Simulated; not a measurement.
# CH4BFS: results and run times by method

CH4BFS has 8 atoms, and is taken here as neutral and with spin multiplicity 1. A run at the CCSD(T)/def2-TZVPP level (191 basis functions) needed 57 s, on 2 threads of an Arm Neoverse V2.

Neighbour distances: B–S 1.62 Å, B–C 1.52 Å, F–H 0.93 Å, C–H 1.09 Å. No bond of normal length joins CH3BS and HF, which come within 2.34 Å. The geometry need not be a minimum. Single points, run with an electronic-structure code. Each one ran with 2 threads of an Arm Neoverse V2.

| Method | Basis | Energy (hartree) | Correlation energy (hartree) | HOMO–LUMO gap (eV) | Wall time | Notes |
| --- | --- | --- | --- | --- | --- | --- |
| LDA | def2-TZVPP (191 functions) | −560.84002 | – | – | 1.0 s |  |
| PBE-D4 | def2-TZVPP (191 functions) | −563.16087 | – | – | 1.6 s |  |
| B97M-V | def2-TZVPP (191 functions) | −563.39827 | – | – | 8.0 s |  |
| r²SCAN-D4 | def2-TZVPP (191 functions) | −563.41115 | – | – | 3.7 s |  |
| HF | STO-3G (28 functions) | −555.28945 | – | – | 0.10 s |  |
| B3LYP-D4 | def2-TZVPP (191 functions) | −563.55732 | – | – | 2.5 s |  |
| PBE0-D4 | def2-TZVPP (191 functions) | −563.20365 | – | 7.48 | 2.6 s |  |
| ωB97M-V | def2-TZVPP (191 functions) | −563.43636 | – | – | 7.5 s |  |
| PBE-QIDH | def2-TZVPP (191 functions) | −563.09339 | – | – | 4.4 s | 8 frozen orbitals |
| MP2 | def2-QZVPP (361 functions) | −562.75816 | −0.76721 | – | 14 s | 8 frozen orbitals |
| RPA@PBE | def2-TZVPP (191 functions) | −563.08015 | −1.14783 | – | 4.1 s | 8 frozen orbitals |
| CCSD(T) | def2-TZVPP (191 functions) | −562.74416 | −0.77139 | – | 57 s | 8 frozen orbitals |

At the same numerical settings on the same kind of machine, PBE-QIDH/def2-TZVPP took about 2.6 times as long as PBE-D4/def2-TZVPP, RPA@PBE/def2-TZVPP about 2.5 times and CCSD(T)/def2-TZVPP about 34 times. No ratio to PBE-D4/def2-TZVPP is drawn for MP2/def2-QZVPP, since the runs differ in settings.

The CCSD(T)/def2-TZVPP run was launched with `dft run in.yaml --threads 2 --pin off --events-out ev --progress --plain --max-ram 4352MiB`.

Each time is the wall time of a single run on a host shared with other jobs, which makes it rough. The program was a development build of December 2026, and later builds may differ in speed. Unless noted, its times include a search for a lower state from other starts. Results belong to these settings; their convergence is not shown here.
